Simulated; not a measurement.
# What PBE and PBE0 cost for Si4S6Cl4

Si4S6Cl4 has 14 atoms, and is taken here as neutral and with spin multiplicity 3, which need not be its ground state. A run at the PBE0-D4/def2-SVP level (252 basis functions) finished in 2.3 min, on 4 threads of an Arm Neoverse V1. Every run below took under five minutes.

Neighbour distances: Si–Cl 2.06 Å, Si–S 2.16 Å. Single points, run with an electronic-structure code. Settings: def2-SVP (252 functions); unrestricted; no search from other starts. Hardware for each run: 4 threads of an Arm Neoverse V1.
- PBE-D4 (started from an earlier run): 61 s; energy −5384.41332 hartree
- r²SCAN-D4 (started from an earlier run): 2.7 min; energy −5386.37836 hartree
- PBE0-D4: 2.3 min; energy −5384.84365 hartree

No ratio to PBE-D4 is drawn for r²SCAN-D4 or PBE0-D4, because of different settings or a start from an earlier run.

The PBE0-D4 run was launched with `dft run in.yaml --threads 4 --pin off --events-out ev --progress --plain --max-ram 6963MiB`.

Times are wall-clock times, each measured once on a shared host, where other jobs can slow it. The program was a development build of December 2026, and later builds may differ in speed. Results belong to these settings; their convergence is not shown here.
